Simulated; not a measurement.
# How long does r²SCAN take for C3H5F3Se?

C3H5F3Se (SMILES FC[Se]CC(F)F) has 12 atoms, and is taken here as neutral and with spin multiplicity 1. A run at the r²SCAN-D4/def2-SVP level (141 basis functions) finished in 1.7 s, on 4 threads of an Arm Neoverse V2.

Neighbour distances: C–Se 1.96 to 1.98 Å, C–F 1.35 to 1.36 Å, C–C 1.51 Å, C–H 1.09 to 1.10 Å. Single points, run with an electronic-structure code. Each run used 4 threads of an Arm Neoverse V2.
- r²SCAN-D4 (def2-SVP, 141 functions; no search from other starts): 1.7 s; energy −2817.57812 hartree
- HF (STO-3G, 53 functions): 0.20 s; energy −2782.78957 hartree

No cost ratio is given, since the runs differ in settings.

The r²SCAN-D4/def2-SVP run was launched with `dft run input.yaml --threads 4 --pin off --max-ram 7830MiB --events-out events.jsonl --progress --plain --runs-dir runs`.

Times are wall-clock times, each measured once on a host shared with other jobs, which makes it rough. The times of the program are those of a development build of December 2026. Unless noted, its times include a search for a lower state from other starts. The results hold for the settings shown, and need not be converged.
